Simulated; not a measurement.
# How long does CCSD(T) take for CH6Al2?

CH6Al2 has 9 atoms, and is taken here as neutral and with spin multiplicity 1. A run at the CCSD(T)/def2-TZVPP level (199 basis functions) needed 34 s, on 2 threads of an Arm Neoverse V2.

Neighbour distances include: Al–Al 2.51 Å, Al–C 1.84 Å, Al–H 1.58 to 1.77 Å, C–H 1.08 Å. No bond of normal length joins CH4Al2 and H2, which come within 2.87 Å. Single points, computed with an electronic-structure code. Settings: def2-TZVPP (199 functions). Hardware for each run: 2 threads of an Arm Neoverse V2.

| Method | Energy (hartree) | Correlation energy (hartree) | HOMO–LUMO gap (eV) | Wall time | Notes |
| --- | --- | --- | --- | --- | --- |
| PBE-D4 | −526.18026 | – | – | 2.3 s |  |
| r²SCAN-D4 | −526.43544 | – | – | 5.5 s |  |
| B3LYP-D4 | −526.57967 | – | – | 2.6 s |  |
| PBE0-D4 | −526.23255 | – | 5.51 | 3.2 s |  |
| ωB97M-V | −526.44227 | – | – | 10 s |  |
| CCSD(T) | −525.54912 | −0.42078 | – | 34 s | 11 frozen orbitals |

With matching settings and hardware, r²SCAN-D4 took about 2.4 times as long as PBE-D4, ωB97M-V about 4.3 times and CCSD(T) about 15 times.

The CCSD(T) run was launched with `dft run in.yaml --threads 2 --pin off --events-out ev --progress --plain --max-ram 4352MiB`.

Each time is the wall time of a single run on a shared host, where other jobs can slow it. The program was a development build of December 2026, and later builds may differ in speed. Unless noted, its times include a search for a lower state from other starts. Results belong to these settings; their convergence is not shown here.
